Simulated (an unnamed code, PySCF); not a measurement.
What BLYP cost for C2H6Te

C2H6Te (SMILES CC[TeH]) has 9 atoms, and is taken here as neutral and with spin multiplicity 1. A run at the CCSD(T)/def2-TZVP level (148 basis functions) finished in the unnamed code, on 2 threads of an Arm Neoverse V1.

Neighbour distances: C–Te 2.16 Å, C–C 1.51 Å, Te–H 1.66 Å, C–H 1.09 Å. Single points with forces, run with PySCF 2.14.0. Each one ran with 1 thread of an Intel Xeon at 2.7 GHz.

Method  Basis                      Energy (hartree)  Correlation energy (hartree)  HOMO–LUMO gap (eV)  Dipole (D)  Wall time  Notes
BLYP    def2-SVPD (123 functions)  −347.66032        –                             3.42                1.41        55 s       core potential
r²SCAN  3-21G (61 functions)       −6664.54625       –                             4.17                1.69        29 s
HF      def2-SVP (84 functions)    −346.14885        –                             11.07               1.48        8.4 s      core potential
PBE0    def2-SVP (84 functions)    −347.67688        –                             5.53                1.38        31 s       core potential
TPSSh   def2-SVP (84 functions)    −347.69575        –                             4.59                1.40        43 s       core potential
MP2     def2-SVP (84 functions)    −346.56664        −0.41779                      –                   –           14 s       6 frozen orbitals; core potential

At the same numerical settings on the same kind of machine, MP2/def2-SVP took about 0.45 times as long as PBE0/def2-SVP. A ratio under one can come from fewer iterations or a quieter host.

Another geometry was used too. Neighbour distances: C–Te 2.17 Å, C–C 1.51 Å, Te–H 1.67 Å, C–H 1.10 Å. Single points, run with the unnamed code. Settings: core potential. Each one ran with 2 threads of an Arm Neoverse V1.

Method   Basis                       Energy (hartree)  Correlation energy (hartree)  HOMO–LUMO gap (eV)  Dipole (D)  Notes
PBE0     def2-TZVPD (187 functions)  −347.77620        –                             5.30                1.39        also forces
CCSD(T)  def2-TZVP (148 functions)   −347.09247        −0.84561                      –                   –           6 frozen orbitals

The CCSD(T)/def2-TZVP run was launched with:
    dft run input.yaml --threads 2 --pin off --max-ram 4350MiB --events-out events.jsonl --progress --plain --runs-dir runs

Each time is the wall time of a single run on a host shared with other jobs, which makes it rough. The results hold for the settings shown, and need not be converged.
